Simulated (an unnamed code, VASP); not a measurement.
# How long does r²SCAN take for Sr2Ir?

The system is a crystal of composition Sr2Ir. A run at the r²SCAN+U level (3 atoms, 10×10×10 k mesh) finished in 18 min in VASP, with 1 MPI rank on an Intel Xeon.

Cell: 3 atoms, space group Fm-3m, edges of 5.108 Å, angles of 60°, 31.42 Å³ per atom. Single points, run with VASP 6.6.1. Settings: no spin polarisation.
- PBE (plane waves to 500 eV with PAW (Ir, Sr_sv); 8×8×8 mesh): 38 s with 1 MPI rank on an Intel Xeon 6975P-C (Granite Rapids); no gap, pressure 0.8 GPa
- r²SCAN+U (plane waves to 550 eV with PAW (Ir, Sr_sv); 10×10×10 mesh; U = 8 eV on Ir; also fields on a grid): 18 min with 1 MPI rank on an Intel Xeon; no gap, pressure −116.1 GPa

No cost ratio is given, since the runs differ in hardware and settings. The time of r²SCAN+U includes a first step with PBE, which took 14 min.

Starting cell: 3 atoms, space group Fm-3m, edges of 5.300 Å, angles of 60°, 35.09 Å³ per atom. Relaxation of cell and atoms, computed with the unnamed code. Further output: fields on a grid. Settings: plane waves to 500 eV with PAW; a 10×10×10 k mesh; no spin polarisation; r²SCAN. Result: relaxed volume 31.27 Å³/atom, no gap.

Each step of the r²SCAN+U run was launched with `mpirun -np 1 vasp_std > vasp.out`.

Times are wall-clock times, each measured once on a host shared with other jobs, which makes it rough. The unnamed code was a development build of December 2026. Results belong to these settings; their convergence is not shown here.
